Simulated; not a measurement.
# Timings for BC63: r²SCAN and HSE06

The system is a supercell of composition BC63 with a charge of +1 per cell. A run at the HSE06 level (64 atoms, 1×1×1 shifted k mesh) took 14 s, on one NVIDIA H100 GPU and 2 threads of an AMD EPYC 7R13 (Zen 3). Every run below took under a minute.

Cell: 64 atoms, edges of 7.108 Å, angles of 90°, 5.61 Å³ per atom. Single points with forces, populations and analysis of states, computed with an electronic-structure code. Settings: a 1×1×1 shifted k mesh; no spin polarisation; symmetry off. Each one ran with one NVIDIA H100 GPU and 2 threads of an AMD EPYC 7R13 (Zen 3).

| Method | Basis | Gap (eV) | Largest force (eV/Å) | Wall time |
| --- | --- | --- | --- | --- |
| r²SCAN | PAW, 500 eV | 0.52 | 0.156 | 5.2 s |
| HSE06 | PAW, 420 eV | – | 0.440 | 14 s |

No ratio is drawn from the two times, since the runs differ in settings. At one k point in this cell, the results of HSE06 may be off.

The HSE06 run was launched with `dft run in.yaml --threads 2 --pin off --max-ram 20900MiB --runs-dir r --events-out ev --progress --plain --backend cuda --devices 0, --max-vram 18GiB`.

Times are wall-clock times, each measured once on a shared host, where other jobs can slow it. Other jobs may have used the GPU too. The program was a development build of December 2026, and later builds may differ in speed. Gaps lie between the cell's highest filled and lowest empty level on the k mesh. The 1×1×1 mesh is coarse, and a denser one would cost more. The results hold for the settings shown, and need not be converged.
